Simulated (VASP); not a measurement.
# The cost of calculations on AcCu3

The system is a crystal of composition AcCu3. A run at the r²SCAN level (4 atoms, 10×10×10 k mesh) finished in 41 min in VASP, with 1 MPI rank on an Intel Xeon Platinum 8481C (Sapphire Rapids).

Cell: 4 atoms, space group Fm-3m, edges of 4.886 Å, angles of 120°, 120° and 90°, 20.62 Å³ per atom. Single points, computed with VASP 6.6.1. Settings: a 10×10×10 k mesh; no spin polarisation.
- PBE (plane waves to 600 eV with PAW (Ac, Cu)): 4.1 min with 1 MPI rank on an AMD EPYC (Zen 5); no gap, pressure −0.2 GPa
- PBEsol (plane waves to 600 eV with PAW (Ac, Cu); also fields on a grid): 4.3 min with 1 MPI rank on an AMD EPYC (Zen 5); no gap, pressure −4.3 GPa
- r²SCAN (plane waves to 800 eV with PAW (Ac, Cu)): 41 min with 1 MPI rank on an Intel Xeon Platinum 8481C (Sapphire Rapids); no gap, pressure −1.5 GPa

No ratio to PBE is drawn for r²SCAN, since the runs differ in hardware and settings. The time of r²SCAN includes a first step with PBE, which took 12 min.

Each step of the r²SCAN run was launched with `mpirun -np 1 vasp_std > vasp.out`.

Each time is the wall time of a single run on a host shared with other jobs, which makes it rough. Results belong to these settings; their convergence is not shown here.
